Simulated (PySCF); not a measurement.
Timings for C9H8: CAM-B3LYP and PBE0

C9H8 (SMILES C#CC1=CC2C=CC1C2) has 17 atoms, and is taken here as neutral and with spin multiplicity 1. An NMR calculation at the PBE0/pcSseg-1 level (193 basis functions) needed 47 s in PySCF, on 1 thread of an Arm Neoverse N1.

Neighbour distances: C–C 1.20 to 1.54 Å, C–H 1.05 to 1.09 Å. NMR calculations, computed with PySCF 2.14.0 (with in-house routines). Settings: density fitting.

Method     Basis                     Mean C shielding (ppm)  Mean H shielding (ppm)  HOMO–LUMO gap (eV)  Wall time  Hardware                                       Notes
CAM-B3LYP  STO-3G (53 functions)     147.3                   28.80                   9.08                4.7 s      1 thread, Intel Xeon 6975P-C (Granite Rapids)  continuum solvent, water
PBE0       pcSseg-1 (193 functions)  76.4                    27.11                   5.32                47 s       1 thread, Arm Neoverse N1                      also field gradients

No cost ratio is given, since the runs differ in hardware and settings.

Times are wall-clock times, each measured once on a shared host, where other jobs can slow it. The results hold for the settings shown, and need not be converged.
